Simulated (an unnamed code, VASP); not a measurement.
# The cost of calculations on KMgF3

The system is a periodic cell of composition KMgF3. A run at the HSE06 level (40 atoms, 1×1×1 k mesh) took 9.5 min in VASP, with 1 MPI rank on an Intel Xeon (Emerald Rapids).

Cell: 40 atoms, space group Pm-3m, edges of 7.983 Å, angles of 90°, 12.72 Å³ per atom. Single points, computed with VASP 6.6.1. Settings: no spin polarisation.

| Method | Basis | k mesh | Gap (eV) | Pressure (GPa) | Wall time | Hardware | Notes |
| --- | --- | --- | --- | --- | --- | --- | --- |
| PBEsol | PAW (F, K_sv, Mg), 700 eV | 1×1×1 shifted | 7.97 | −0.5 | 5.3 min | 1 MPI rank, Intel Xeon Platinum 8259CL (Cascade Lake) | symmetry off |
| r²SCAN | PAW (F, K_sv, Mg), 660 eV | 1×1×1 | 8.22 | −1.3 | 11 min | 1 MPI rank, Intel Xeon (Emerald Rapids) | also fields on a grid |
| HSE06 | PAW (F, K_sv, Mg), 520 eV | 1×1×1 | 9.52 | 0.4 | 9.5 min | 1 MPI rank, Intel Xeon (Emerald Rapids) | PRECFOCK = Fast |

No ratio to PBEsol is drawn for r²SCAN or HSE06, since the runs differ in hardware and settings. The times of r²SCAN and HSE06 include a first step with PBE, which took 2.6 min and 2.1 min.

The cell is the same as above. Single points with forces, populations and analysis of states, run with the unnamed code. Settings: a 1×1×1 k mesh; no spin polarisation.

| Method | Basis | Gap (eV) | Hardware | Notes |
| --- | --- | --- | --- | --- |
| r²SCAN | PAW, 500 eV | 8.23 | 2 threads, AMD EPYC 7R13 (Zen 3) | also fields on a grid |
| HSE06 | PAW, 420 eV | 9.55 | 1 × NVIDIA H100 + 2 threads, AMD EPYC 7R13 (Zen 3) |  |

Each step of the HSE06 (VASP) run was launched with `mpirun -np 1 vasp_gam > vasp.out`.

Each time is the wall time of a single run on a shared host, where other jobs can slow it. Gaps are read on the k mesh, which can miss the band edges. The 1×1×1 mesh is coarse, and a denser one would cost more. Results belong to these settings; their convergence is not shown here.
